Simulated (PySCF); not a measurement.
# C5H5BrO: results and run times by method

C5H5BrO (SMILES CCc1c(Br)c1=O) has 12 atoms, and is taken here as neutral and with spin multiplicity 1. An NMR calculation at the PBE0/pcSseg-1 level (168 basis functions) took 18 s in PySCF, on 1 thread of an Arm Neoverse V1.

Neighbour distances: C–Br 1.86 Å, C–O 1.19 Å, C–C 1.36 to 1.53 Å, C–H 1.09 Å. NMR calculations, computed with PySCF 2.14.0 (with in-house routines). Settings: density fitting. Each run used 1 thread of an Arm Neoverse V1.

| Method | Basis | Mean C shielding (ppm) | Mean H shielding (ppm) | HOMO–LUMO gap (eV) | Wall time |
| --- | --- | --- | --- | --- | --- |
| OLYP | pcSseg-1 (168 functions) | 82.1 | 29.67 | 3.91 | 29 s |
| LC-ωPBE | def2-SVP (141 functions) | 98.7 | 30.03 | 11.07 | 28 s |
| PBE0 | pcSseg-1 (168 functions) | 82.0 | 29.67 | 6.20 | 18 s |

At the same numerical settings on the same kind of machine, PBE0/pcSseg-1 took about 0.64 times as long as OLYP/pcSseg-1. A ratio under one can come from fewer iterations or a quieter host. No ratio to OLYP/pcSseg-1 is drawn for LC-ωPBE/def2-SVP, since the runs differ in settings.

Each time is the wall time of a single run on a shared host, where other jobs can slow it. Results belong to these settings; their convergence is not shown here.
